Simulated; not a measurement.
# The cost of calculations on Ca5SiN2

The system is a crystal of composition Ca5SiN2. A run at the r²SCAN level (8 atoms, 8×8×6 k mesh) finished in 82 s, on 1 thread of an Arm Neoverse V2. Every run below took under five minutes.

Cell: 8 atoms, space group Cmmm, edges of 7.715, 7.715 and 4.871 Å, angles of 90°, 90° and 143°, 21.80 Å³ per atom. Single points with forces and stress, run with an electronic-structure code. Settings: an 8×8×6 k mesh; no spin polarisation. Hardware for each run: 1 thread of an Arm Neoverse V2.

| Method | Basis | Gap (eV) | Pressure (GPa) | Largest force (eV/Å) | Wall time | Notes |
| --- | --- | --- | --- | --- | --- | --- |
| PBE | PAW, 420 eV | none | 0.0 | 0.004 | 3.4 min | also bands on a path, DOS, Bader charges, populations and fields on a grid |
| r²SCAN | PAW, 500 eV | none | −0.7 | 0.102 | 82 s |  |

No cost ratio is given, since the runs differ in settings.

The r²SCAN run was launched with `dft run input.yaml --threads 1 --pin off --max-ram 2560MiB --backend cpu --events-out ev --progress --plain --runs-dir out`.

Each time is the wall time of a single run on a shared host, where other jobs can slow it. The program was a development build of December 2026, and later builds may differ in speed. Results belong to these settings; their convergence is not shown here.
